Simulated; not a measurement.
# How long does CCSD(T) take for C2HLi?

C2HLi (SMILES [Li-]1[C+]=[CH]1) has 4 atoms, and is taken here as neutral and with spin multiplicity 3, which need not be its ground state. A run at the CCSD(T)/def2-TZVPP level (95 basis functions) finished in 17 s, on 1 thread of an Intel Xeon Platinum 8259CL (Cascade Lake). Every run below took under a minute.

Neighbour distances: C–C 1.34 Å, Li–C 1.89 to 2.08 Å, C–H 1.11 Å. Single points, computed with an electronic-structure code. Settings: unrestricted. Each run used 1 thread of an Intel Xeon Platinum 8259CL (Cascade Lake).
- PBE0 (def2-TZVPD, 100 functions; also forces): 6.9 s; energy −84.02851 hartree, dipole 4.98 D
- CCSD(T) (def2-TZVPP, 95 functions; 2 frozen orbitals): 17 s; energy −83.95626 hartree, correlation energy −0.34548 hartree

No ratio is drawn from the two times, since the runs differ in settings. ⟨S²⟩ of the unrestricted determinant reaches 2.26, against 2.00 for a pure spin state. The T1 diagnostic reaches 0.069, so coupled cluster is less dependable here than usual.

Another geometry was used too. Neighbour distances: C–C 1.27 Å, Li–C 1.99 to 2.46 Å, C–H 1.10 Å. Single point, computed with an electronic-structure code. Settings: def2-SVP (42 functions); unrestricted; no search from other starts. r²SCAN-D4 took 1.9 s on 1 thread of an Intel Xeon Platinum 8259CL (Cascade Lake). Result: energy −83.99527 hartree.

The CCSD(T)/def2-TZVPP run was launched with `dft run input.yaml --threads 1 --pin off --max-ram 2610MiB --events-out events.jsonl --progress --plain --runs-dir runs`.

Times are wall-clock times, each measured once on a host shared with other jobs, which makes it rough. The times of the program are those of a development build of December 2026. Unless noted, its times include a search for a lower state from other starts. Results belong to these settings; their convergence is not shown here.
